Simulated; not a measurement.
# Timings for CH4F2NSi: r²SCAN and PBE0

CH4F2NSi (SMILES C=[NH+][SiH](F)F) has 9 atoms, and is taken here with a charge of +1 and with spin multiplicity 3, which need not be its ground state. A run at the PBE0/def2-TZVPD level (233 basis functions) finished in 24 s, on 1 thread of an Intel Xeon Platinum 8488C (Sapphire Rapids). Every run below took under a minute.

Neighbour distances include: Si–F 1.59 Å, Si–N 1.86 Å, C–N 1.28 Å, Si–H 1.46 Å. Single point, computed with an electronic-structure code. Settings: def2-TZVPD (233 functions); unrestricted. PBE0 took 24 s on 1 thread of an Intel Xeon Platinum 8488C (Sapphire Rapids). Result: energy −583.82455 hartree.

Another geometry was used too. Neighbour distances include: Si–F 1.57 Å, Si–N 1.85 Å, C–N 1.26 Å, Si–H 1.43 Å. Single point, computed with an electronic-structure code. Settings: def2-SVP (94 functions); unrestricted; no search from other starts. r²SCAN-D4 took 4.8 s on 1 thread of an Intel Xeon Platinum 8488C (Sapphire Rapids). Result: energy −583.60498 hartree.

The PBE0/def2-TZVPD run was launched with `dft run input.yaml --threads 1 --pin off --max-ram 2610MiB --events-out events.jsonl --progress --plain --runs-dir runs`.

Times are wall-clock times, each measured once on a host shared with other jobs, which makes it rough. The program was a development build of December 2026, and later builds may differ in speed. Unless noted, its times include a search for a lower state from other starts. Results belong to these settings; their convergence is not shown here.
